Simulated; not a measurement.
# What r²SCAN and CCSD(T) cost for C5H5FO

C5H5FO (SMILES C#CC1COC1F) has 12 atoms, and is taken here as neutral and with spin multiplicity 1. A run at the CCSD(T)/def2-SVP level (123 basis functions) needed 17 s, on 2 threads of an Intel Xeon Platinum 8488C (Sapphire Rapids). Every run below took under a minute.

Neighbour distances: C–F 1.37 Å, C–O 1.40 to 1.44 Å, C–C 1.21 to 1.55 Å, C–H 1.07 to 1.10 Å. Single points, run with an electronic-structure code. Each one ran with 2 threads of an Intel Xeon Platinum 8488C (Sapphire Rapids).

| Method | Basis | Energy (hartree) | Correlation energy (hartree) | Wall time | Notes |
| --- | --- | --- | --- | --- | --- |
| MP2 | def2-TZVPP (287 functions) | −367.86247 | −1.27040 | 9.3 s | 7 frozen orbitals |
| CCSD(T) | def2-SVP (123 functions) | −367.25473 | −1.09341 | 17 s | 7 frozen orbitals |

No cost ratio is given, since the runs differ in settings.

Another geometry was used too. Neighbour distances: C–F 1.37 Å, C–O 1.40 to 1.44 Å, C–C 1.20 to 1.54 Å, C–H 1.05 to 1.10 Å. Single point, run with an electronic-structure code. Settings: def2-SVP (123 functions); no search from other starts. r²SCAN-D4 took 1.7 s on 2 threads of an Intel Xeon Platinum 8488C (Sapphire Rapids). Result: energy −368.02016 hartree, HOMO–LUMO gap 6.85 eV.

The CCSD(T)/def2-SVP run was launched with `dft run input.yaml --threads 2 --pin off --max-ram 5220MiB --events-out events.jsonl --progress --plain --runs-dir runs`.

Each time is the wall time of a single run on a host shared with other jobs, which makes it rough. The program was a development build of December 2026, and later builds may differ in speed. Unless noted, its times include a search for a lower state from other starts. Results belong to these settings; their convergence is not shown here.
